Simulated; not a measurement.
# What PBE and RPA@PBE cost for C8H11In

C8H11In has 20 atoms, and is taken here as neutral and with spin multiplicity 1. A run at the RPA@PBE/def2-TZVP level (364 basis functions) needed 24 s, on 4 threads of an Arm Neoverse V2, building on an earlier run.

Neighbour distances: In–C 2.18 to 2.19 Å, C–C 1.40 to 1.41 Å, C–H 1.10 to 1.11 Å. Single points, run with an electronic-structure code. Settings: def2-TZVP (364 functions); no search from other starts; core potential; started from an earlier run. Each run used 4 threads of an Arm Neoverse V2.

| Method | Energy (hartree) | Correlation energy (hartree) | HOMO–LUMO gap (eV) | Dipole (D) | Wall time | Notes |
| --- | --- | --- | --- | --- | --- | --- |
| PBE-D4 | −501.29640 | – | 3.87 | 0.17 | 7.5 s | also forces |
| revPBE-D4 | −501.71816 | – | 3.92 | – | 6.0 s |  |
| r²SCAN-D4 | −501.58419 | – | 4.27 | – | 12 s |  |
| PBE0-D4 | −501.33026 | – | 5.80 | – | 11 s |  |
| r²SCAN0-D4 | −501.51731 | – | 6.05 | – | 17 s |  |
| MP2 | −500.21213 | −1.57200 | – | – | 17 s | 12 frozen orbitals |
| RPA@PBE | −501.02102 | −2.47019 | – | – | 24 s | 12 frozen orbitals |

No ratio to PBE-D4 is drawn for the higher levels, since the runs differ in settings.

The RPA@PBE run was launched with `dft run in.yaml --threads 4 --pin off --events-out ev --progress --plain --max-ram 6963MiB`.

Times are wall-clock times, each measured once on a host shared with other jobs, which makes it rough. The program was a development build of December 2026, and later builds may differ in speed. Results belong to these settings; their convergence is not shown here.
